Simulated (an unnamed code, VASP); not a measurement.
# Cd11InSbTe11 at 3 levels of theory: results, times and hardware

The system is an interface cell of composition Cd11InSbTe11. A run at the HSE06 level (24 atoms, 4×3×1 k mesh) finished in 49 s in the unnamed code, on one NVIDIA H100 GPU and 4 threads of an AMD EPYC 7R13 (Zen 3).

Cell: 24 atoms, edges of 4.589, 6.489 and 27.584 Å, angles of 90°. Single points with forces, populations and analysis of states, computed with the unnamed code. Settings: a 4×3×1 k mesh; no spin polarisation. Hardware for each run: one NVIDIA H100 GPU and 4 threads of an AMD EPYC 7R13 (Zen 3).

| Method | Basis | Gap (eV) | Largest force (eV/Å) | Wall time |
| --- | --- | --- | --- | --- |
| r²SCAN | PAW, 500 eV | 1.01 | 0.083 | 6.1 s |
| HSE06 | PAW, 420 eV | 1.33 | 0.135 | 49 s |

No ratio is drawn from the two times, since the runs differ in settings.

The cell is the same as above. Single points with forces and stress, run with VASP 6.6.1. Settings: no spin polarisation.

| Method | Basis | k mesh | Gap (eV) | Largest force (eV/Å) |
| --- | --- | --- | --- | --- |
| PBEsol | PAW (Cd, In_d, Sb, Te), 400 eV | 6×4×1 | 0.44 | 0.010 |
| r²SCAN | PAW (Cd, In_d, Sb, Te), 440 eV | 4×3×1 | 1.00 | 0.085 |

The HSE06 run was launched with `dft run in.yaml --threads 4 --pin off --max-ram 42750MiB --runs-dir r --events-out ev --progress --plain --backend cuda --devices 0, --max-vram 37GiB`.

Times are wall-clock times, each measured once on a shared host, where other jobs can slow it. Other jobs may have used the GPU too. The times of the unnamed code are those of a development build of December 2026. Gaps lie between the cell's highest filled and lowest empty level on the k mesh. Results belong to these settings; their convergence is not shown here.
